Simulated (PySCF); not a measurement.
# C2H9F3Si3: results and run times by method

C2H9F3Si3 (SMILES C[SiH](F)[SiH](F)[SiH](C)F) has 17 atoms, and is taken here as neutral and with spin multiplicity 1. An NMR calculation at the ωB97X-D/pcSseg-1 level (202 basis functions) finished in 44 s in PySCF, on 1 thread of an Arm Neoverse V1.

Neighbour distances include: Si–Si 2.31 to 2.32 Å, Si–F 1.62 to 1.63 Å, Si–C 1.90 Å, Si–H 1.46 to 1.47 Å. NMR calculations, run with PySCF 2.14.0 (with in-house routines). Settings: density fitting. Each run used 1 thread of an Arm Neoverse V1.
- OPBE (def2-SVP, 169 functions): 28 s; mean C shielding 192.7 ppm, mean H shielding 29.30 ppm, HOMO–LUMO gap 4.40 eV
- ωB97X-D (pcSseg-1, 202 functions; continuum solvent, chloroform): 44 s; mean C shielding 185.3 ppm, mean H shielding 29.40 ppm, HOMO–LUMO gap 9.91 eV

No cost ratio is given, since the runs differ in settings.

Each time is the wall time of a single run on a shared host, where other jobs can slow it. The results hold for the settings shown, and need not be converged.
